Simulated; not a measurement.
# How long does PBE0 take for CH2AlB?

CH2AlB (SMILES B#[C][AlH2]) has 5 atoms, and is taken here as neutral and with spin multiplicity 1. A run at the PBE0-D4/def2-TZVPP level (132 basis functions) took 8.5 s, on 2 threads of an AMD EPYC. Every run below took under a minute.

Neighbour distances: Al–C 1.96 Å, B–C 1.53 Å, Al–H 1.65 to 1.68 Å. The geometry need not be a minimum. Single points with forces, computed with an electronic-structure code. Settings: def2-TZVPP (132 functions). Each one ran with 2 threads of an AMD EPYC.
- PBE-D4: 11 s; energy −306.12544 hartree, dipole 1.05 D
- r²SCAN-D4: 14 s; energy −306.27747 hartree, dipole 1.05 D
- PBE0-D4: 8.5 s; energy −306.14129 hartree, HOMO–LUMO gap 2.07 eV, dipole 1.06 D
- ωB97M-V: 42 s; energy −306.29925 hartree, dipole 1.12 D

At the same numerical settings on the same kind of machine, ωB97M-V took about 3.0 times as long as r²SCAN-D4.

The PBE0-D4 run was launched with `dft run in.yaml --threads 2 --pin off --events-out ev --progress --plain --max-ram 3481MiB`.

Each time is the wall time of a single run on a shared host, where other jobs can slow it. The program was a development build of December 2026, and later builds may differ in speed. Unless noted, its times include a search for a lower state from other starts. The results hold for the settings shown, and need not be converged.
